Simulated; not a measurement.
# What PBE and CCSD(T) cost for Li7

Li7 has 7 atoms, and is taken here with a charge of +1 and with spin multiplicity 1. A run at the CCSD(T)/def2-TZVPP level (133 basis functions) took 7.5 s, on 4 threads of an Arm Neoverse V1, building on an earlier run. Every run below took under ten seconds.

Neighbour distances: Li–Li 2.56 to 3.03 Å. Single points, computed with an electronic-structure code. Settings: no search from other starts. Each one ran with 4 threads of an Arm Neoverse V1.

| Method | Basis | Energy (hartree) | Correlation energy (hartree) | HOMO–LUMO gap (eV) | Wall time | Notes |
| --- | --- | --- | --- | --- | --- | --- |
| LDA | def2-TZVP (98 functions) | −51.50977 | – | 1.11 | 0.45 s | started from an earlier run |
| PBE | def2-TZVP (98 functions) | −52.31067 | – | 1.13 | 0.70 s | started from an earlier run |
| r²SCAN | def2-TZVP (98 functions) | −52.42688 | – | 1.27 | 1.6 s | started from an earlier run |
| HF | STO-3G (35 functions) | −51.24680 | – | 5.75 | 0.10 s |  |
| B3LYP | def2-TZVP (98 functions) | −52.50848 | – | 2.01 | 0.70 s | started from an earlier run |
| HSE06 | def2-TZVP (98 functions) | −52.33334 | – | 1.52 | 0.85 s | started from an earlier run |
| ωB97M-V | def2-TZVP (98 functions) | −52.38837 | – | 4.74 | 3.6 s | started from an earlier run |
| MP2 | def2-TZVP (98 functions) | −52.26684 | −0.27920 | – | 0.30 s | no frozen orbitals; started from an earlier run |
| RPA@PBE | def2-TZVP (98 functions) | −52.58498 | −0.61407 | – | 1.4 s | no frozen orbitals; started from an earlier run |
| CCSD(T) | def2-TZVPP (133 functions) | −52.35616 | −0.36398 | – | 7.5 s | no frozen orbitals; started from an earlier run |

No ratio to PBE/def2-TZVP is drawn for the higher levels, because of different settings or a start from an earlier run.

The CCSD(T)/def2-TZVPP run was launched with `dft run in.yaml --threads 4 --pin off --events-out ev --progress --plain --max-ram 3916MiB`.

Each time is the wall time of a single run on a shared host, where other jobs can slow it. The times of the program are those of a development build of December 2026. Results belong to these settings; their convergence is not shown here.
